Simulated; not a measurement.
# The cost of calculations on GdZrRu2

The system is a crystal of composition GdZrRu2. A relaxation of cell and atoms at the r²SCAN level (4 atoms, 12×12×12 k mesh) needed 5.3 min, on 1 thread of an Arm Neoverse V1. Every run below took under ten minutes.

Starting cell: 4 atoms, space group Fm-3m, edges of 4.716 Å, angles of 60°, 18.54 Å³ per atom. Relaxations of cell and atoms, computed with an electronic-structure code. Further output: populations. Settings: a 12×12×12 k mesh; spin-polarised. Hardware for each run: 1 thread of an Arm Neoverse V1.

| Method | Basis | Relaxed volume (Å³/atom) | Gap (eV) | Net moment (μB) | Wall time |
| --- | --- | --- | --- | --- | --- |
| PBE | PAW, 420 eV | 18.70 | none | 7.06 | 2.3 min |
| r²SCAN | PAW, 500 eV | 18.50 | none | 7.08 | 5.3 min |

No cost ratio is given, since the runs differ in settings.

The r²SCAN run was launched with `dft run input.yaml --threads 1 --pin off --max-ram 2560MiB --backend cpu --events-out ev --progress --plain --runs-dir out`.

Each time is the wall time of a single run on a host shared with other jobs, which makes it rough. The times of the program are those of a development build of December 2026. With spin, its times can include a search for a lower state. Some runs may not have reached the lowest state. The results hold for the settings shown, and need not be converged.
